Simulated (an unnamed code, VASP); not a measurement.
# CaAl31O47 at 3 levels of theory: results, times and hardware

The system is a supercell of composition CaAl31O47 with a charge of +1 per cell. A run at the HSE06 level (79 atoms, 1×1×1 k mesh) took 44 s in the unnamed code, on 8 threads of an Arm Neoverse V2, building on an earlier run.

Cell: 79 atoms, edges of 10.361 Å, angles of 55.3°, 8.87 Å³ per atom. Single points with forces, run with the unnamed code. Settings: no spin polarisation. Each one ran with 8 threads of an Arm Neoverse V2.

| Method | Basis | k mesh | Gap (eV) | Largest force (eV/Å) | Wall time | Notes |
| --- | --- | --- | --- | --- | --- | --- |
| PBE | PAW (an earlier set), 420 eV | 2×2×2 shifted | 3.68 | 0.054 | 25 s | started from an earlier run; also populations and analysis of states |
| r²SCAN | PAW (an earlier set), 500 eV | 1×1×1 | 4.15 | 0.209 | 7.7 s |  |
| HSE06 | PAW (an earlier set), 420 eV | 1×1×1 | 5.19 | 0.347 | 44 s | started from an earlier run; also populations and analysis of states |

No ratio to PBE is drawn for r²SCAN or HSE06, since the runs differ in settings.

The cell is the same as above. Single point with forces and stress, run with VASP 6.6.1. Settings: plane waves to 520 eV with PAW (Al, Ca_sv, O); a 1×1×1 k mesh; no spin polarisation; HSE06 (PRECFOCK = Fast). Result: largest force 0.329 eV/Å.

The HSE06 (unnamed code) run was launched with `dft run input.yaml --threads 8 --pin off --max-ram 19783MiB --backend cpu --events-out ev --progress --plain --runs-dir out`.

Times are wall-clock times, each measured once on a shared host, where other jobs can slow it. The unnamed code was a development build of December 2026, and later builds may differ in speed. Gaps lie between the cell's highest filled and lowest empty level on the k mesh. The 1×1×1 mesh is coarse, and a denser one would cost more. Results belong to these settings; their convergence is not shown here.
